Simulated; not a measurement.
CH6GeOSi at 2 levels of theory: results, times and hardware

CH6GeOSi has 10 atoms, and is taken here as neutral and with spin multiplicity 3, which need not be its ground state. A run at the MP2/def2-TZVP level (183 basis functions) finished in 32 s, on 4 threads of an Arm Neoverse V2.

Neighbour distances include: Ge–Si 2.58 Å, Ge–O 1.82 Å, Ge–C 1.97 Å, Si–O 1.66 Å. Single points, computed with an electronic-structure code. Each run used 4 threads of an Arm Neoverse V2.

Method  Basis                      Energy (hartree)  Correlation energy (hartree)  Wall time  Notes
ωB97    cc-pVDZ (103 functions)    −2483.30493       –                             15 s       restricted open-shell
MP2     def2-TZVP (183 functions)  −2481.45639       −1.04587                      32 s       no frozen orbitals; unrestricted; also forces

No ratio is drawn from the two times, since the runs differ in settings.

The MP2/def2-TZVP run was launched with:
    dft run in.yaml --threads 4 --pin off --events-out ev --progress --plain --max-ram 10444MiB

Each time is the wall time of a single run on a host shared with other jobs, which makes it rough. The program was a development build of December 2026, and later builds may differ in speed. Unless noted, its times include a search for a lower state from other starts. The results hold for the settings shown, and need not be converged.
